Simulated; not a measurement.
# Timings for C4H9FO2Si: HF and r²SCAN

C4H9FO2Si (SMILES F[SiH2]C1OCCCO1) has 17 atoms, and is taken here as neutral and with spin multiplicity 1. A run at the r²SCAN-D4/def2-SVP level (161 basis functions) took 2.3 s, on 4 threads of an Arm Neoverse V2.

Neighbour distances include: Si–F 1.61 Å, Si–C 1.93 Å, C–O 1.41 Å, C–C 1.53 Å. Single points, computed with an electronic-structure code. Each run used 4 threads of an Arm Neoverse V2.

| Method | Basis | Energy (hartree) | Wall time | Notes |
| --- | --- | --- | --- | --- |
| r²SCAN-D4 | def2-SVP (161 functions) | −697.01165 | 2.3 s | no search from other starts |
| HF | STO-3G (53 functions) | −686.23537 | 0.22 s |  |

No cost ratio is given, since the runs differ in settings.

The r²SCAN-D4/def2-SVP run was launched with `dft run input.yaml --threads 4 --pin off --max-ram 7830MiB --events-out events.jsonl --progress --plain --runs-dir runs`.

Each time is the wall time of a single run on a shared host, where other jobs can slow it. The program was a development build of December 2026, and later builds may differ in speed. Unless noted, its times include a search for a lower state from other starts. Results belong to these settings; their convergence is not shown here.
